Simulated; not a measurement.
# Timings for CGeISn: r²SCAN, CCSD(T) and more

CGeISn (SMILES [Sn]=[C]=[Ge+][I]) has 4 atoms, and is taken here with a charge of +1 and with spin multiplicity 1. A run at the CCSD(T)/def2-SVP level (98 basis functions) took 51 s, on 1 thread of an Intel Xeon at 2.5 GHz (Skylake/Cascade Lake).

Neighbour distances: Ge–I 2.43 Å, Sn–C 2.07 Å, Ge–C 1.75 Å. Single points, computed with an electronic-structure code. Settings: core potential. Hardware for each run: 1 thread of an Intel Xeon at 2.5 GHz (Skylake/Cascade Lake).

| Method | Basis | Energy (hartree) | Correlation energy (hartree) | HOMO–LUMO gap (eV) | Wall time | Notes |
| --- | --- | --- | --- | --- | --- | --- |
| PBE0 | def2-TZVPD (206 functions) | −2626.52693 | – | 3.73 | 33 s | also forces |
| MP2 | def2-TZVPP (179 functions) | −2624.13075 | −1.18042 | – | 32 s | 18 frozen orbitals |
| CCSD(T) | def2-SVP (98 functions) | −2623.20395 | −0.58411 | – | 51 s | 18 frozen orbitals |

No ratio to PBE0/def2-TZVPD is drawn for MP2/def2-TZVPP or CCSD(T)/def2-SVP, since the runs differ in settings.

Another geometry was used too. Neighbour distances: Ge–I 2.49 Å, Sn–C 2.15 Å, Ge–C 1.83 Å. Single point, run with an electronic-structure code. Settings: def2-SVP (98 functions); no search from other starts; core potential. r²SCAN-D4 took 6.6 s on 1 thread of an Intel Xeon at 2.5 GHz (Skylake/Cascade Lake). Result: energy −2626.65218 hartree.

The CCSD(T)/def2-SVP run was launched with `dft run input.yaml --threads 1 --pin off --max-ram 2610MiB --events-out events.jsonl --progress --plain --runs-dir runs`.

Times are wall-clock times, each measured once on a host shared with other jobs, which makes it rough. The times of the program are those of a development build of December 2026. Unless noted, its times include a search for a lower state from other starts. Results belong to these settings; their convergence is not shown here.
